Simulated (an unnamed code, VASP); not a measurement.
KC: results and run times by method

The system is a crystal of composition KC. A run at the r²SCAN level (2 atoms, 10×10×10 k mesh) needed 2.8 min in VASP, with 1 MPI rank on an AMD EPYC (Zen 5).

Starting cell: 16 atoms, space group P6_3/mmc, edges of 4.368, 4.368 and 28.529 Å, angles of 90°, 90° and 120°, 29.46 Å³ per atom. Relaxation of cell and atoms, run with the unnamed code. Further output: populations and fields on a grid. Settings: plane waves to 420 eV with PAW; a 12×12×2 k mesh; spin-polarised; PBE. Result: relaxed volume 29.57 Å³/atom, gap 0.38 eV, net moment 24.00 μB.

Another cell: 2 atoms, space group Fm-3m, edges of 4.177 Å, angles of 60°, 25.77 Å³ per atom. Single point with fields on a grid, run with VASP 6.6.1. Settings: plane waves to 660 eV with PAW (C, K_sv); a 10×10×10 k mesh; no spin polarisation. r²SCAN took 2.8 min with 1 MPI rank on an AMD EPYC (Zen 5). Result: no gap, pressure 0.4 GPa.

The time of r²SCAN includes a first step with PBE, which took 30 s.

Each step of the r²SCAN run was launched with:
    mpirun -np 1 vasp_std > vasp.out

Each time is the wall time of a single run on a host shared with other jobs, which makes it rough. The unnamed code was a development build of December 2026. Gaps are read on the k mesh, which can miss the band edges. Results belong to these settings; their convergence is not shown here.
